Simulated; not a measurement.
# CCuOS at 6 levels of theory: results, times and hardware

CCuOS (SMILES O=C=S.[Cu+]) has 4 atoms, and is taken here with a charge of +1 and with spin multiplicity 1. A run at the CCSD(T)/def2-TZVPPD level (195 basis functions) took 7.0 s, on 4 threads of an Intel Xeon 6975P-C (Granite Rapids). Every run below took under ten seconds.

Neighbour distances: C–S 1.52 Å, C–O 1.18 Å. No bond of normal length joins Cu and COS, which come within 2.89 Å. Single points, run with an electronic-structure code. Settings: def2-TZVPPD (195 functions). Each run used 4 threads of an Intel Xeon 6975P-C (Granite Rapids).

| Method | Energy (hartree) | Correlation energy (hartree) | HOMO–LUMO gap (eV) | Wall time | Notes |
| --- | --- | --- | --- | --- | --- |
| PBE-D4 | −2151.28759 | – | – | 2.5 s |  |
| r²SCAN-D4 | −2151.71627 | – | – | 4.4 s |  |
| B3LYP-D4 | −2151.89169 | – | – | 1.2 s |  |
| PBE0-D4 | −2151.31845 | – | 2.87 | 1.2 s |  |
| ωB97M-V | −2151.69204 | – | – | 2.8 s |  |
| CCSD(T) | −2150.03172 | −0.98940 | – | 7.0 s | 16 frozen orbitals |

On like hardware and at like settings, r²SCAN-D4 took about 1.8 times as long as PBE-D4, ωB97M-V about 1.1 times and CCSD(T) about 2.8 times.

The CCSD(T) run was launched with `dft run in.yaml --threads 4 --pin off --events-out ev --progress --plain --max-ram 9574MiB`.

Times are wall-clock times, each measured once on a host shared with other jobs, which makes it rough. The program was a development build of December 2026, and later builds may differ in speed. Unless noted, its times include a search for a lower state from other starts. The results hold for the settings shown, and need not be converged.
